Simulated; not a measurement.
# What r²SCAN and PBE0 cost for SnSi2H2

SnSi2H2 (SMILES [SiH2]=[Si]=[Sn]) has 5 atoms, and is taken here as neutral and with spin multiplicity 1. A run at the PBE0/def2-TZVPD level (160 basis functions) needed 6.3 s, on 1 thread of an Intel Xeon at 2.5 GHz (Skylake/Cascade Lake). Every run below took under ten seconds.

Neighbour distances: Sn–Si 2.34 Å, Si–Si 2.19 Å, Si–H 1.48 Å. Single points, computed with an electronic-structure code. Each run used 1 thread of an Intel Xeon at 2.5 GHz (Skylake/Cascade Lake).

| Method | Basis | Energy (hartree) | Wall time | Notes |
| --- | --- | --- | --- | --- |
| r²SCAN-D4 | def2-SVP (72 functions) | −794.24836 | 3.3 s | no search from other starts; core potential |
| HF | STO-3G (47 functions) | −6535.43828 | 2.4 s |  |

No ratio is drawn from the two times, since the runs differ in settings.

Another geometry was used too. Neighbour distances: Sn–Si 2.54 Å, Si–Si 2.23 Å, Si–H 1.49 Å. Single point, run with an electronic-structure code. Settings: def2-TZVPD (160 functions); no search from other starts; core potential. PBE0 took 6.3 s on 1 thread of an Intel Xeon at 2.5 GHz (Skylake/Cascade Lake). Result: energy −794.20071 hartree.

The PBE0/def2-TZVPD run was launched with `dft run input.yaml --threads 1 --pin off --max-ram 2610MiB --events-out events.jsonl --progress --plain --runs-dir runs`.

Times are wall-clock times, each measured once on a shared host, where other jobs can slow it. The times of the program are those of a development build of December 2026. Unless noted, its times include a search for a lower state from other starts. Results belong to these settings; their convergence is not shown here.
